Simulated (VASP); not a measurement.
# Li16TeSe7: results and run times by method

The system is a supercell of composition Li16TeSe7. A run at the r²SCAN level (24 atoms, 3×3×3 k mesh) took 41 min in VASP, with 1 MPI rank on an AMD EPYC (Zen 5).

Cell: 24 atoms, edges of 8.418 Å, angles of 60°, 17.57 Å³ per atom. Single points with forces and stress, computed with VASP 6.6.1. Settings: a 3×3×3 k mesh; no spin polarisation. Hardware for each run: 1 MPI rank on an AMD EPYC (Zen 5).

| Method | Basis | Gap (eV) | Pressure (GPa) | Largest force (eV/Å) | Wall time | Notes |
| --- | --- | --- | --- | --- | --- | --- |
| PBE | PAW (Li_sv, Se, Te), 650 eV | 2.60 | 2.1 | 0.003 | 3.9 min | also fields on a grid |
| r²SCAN | PAW (Li_sv, Se, Te), 720 eV | 3.08 | 1.8 | 0.010 | 41 min | also field gradients |

No ratio is drawn from the two times, since the runs differ in settings. The time of r²SCAN includes a first step with PBE, which took 4.5 min.

Each step of the r²SCAN run was launched with `mpirun -np 1 vasp_std > vasp.out`.

Each time is the wall time of a single run on a shared host, where other jobs can slow it. Gaps lie between the cell's highest filled and lowest empty level on the k mesh. The results hold for the settings shown, and need not be converged.
